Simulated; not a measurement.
# The cost of calculations on CH7N2O

CH7N2O (SMILES NC([NH3+])O) has 11 atoms, and is taken here with a charge of +1 and with spin multiplicity 3, which need not be its ground state. A run at the PBE0/def2-TZVPD level (214 basis functions) took 11 s, on 2 threads of an Intel Xeon 6975P-C (Granite Rapids).

Neighbour distances include: C–O 1.39 Å, C–N 1.37 to 1.68 Å, O–H 0.98 Å, N–H 1.02 to 1.04 Å. Single point, computed with an electronic-structure code. Settings: def2-TZVPD (214 functions); unrestricted. PBE0 took 11 s on 2 threads of an Intel Xeon 6975P-C (Granite Rapids). Result: energy −226.38882 hartree.

Another geometry was used too. Neighbour distances include: C–O 1.38 Å, C–N 1.39 to 1.57 Å, O–H 0.96 Å, N–H 1.01 to 1.03 Å. Single point, run with an electronic-structure code. Settings: def2-SVP (91 functions); unrestricted; no search from other starts. r²SCAN-D4 took 1.4 s on 2 threads of an Intel Xeon 6975P-C (Granite Rapids). Result: energy −226.24180 hartree.

The PBE0/def2-TZVPD run was launched with `dft run input.yaml --threads 2 --pin off --max-ram 4350MiB --events-out events.jsonl --progress --plain --runs-dir runs`.

Each time is the wall time of a single run on a host shared with other jobs, which makes it rough. The times of the program are those of a development build of December 2026. Unless noted, its times include a search for a lower state from other starts. Results belong to these settings; their convergence is not shown here.
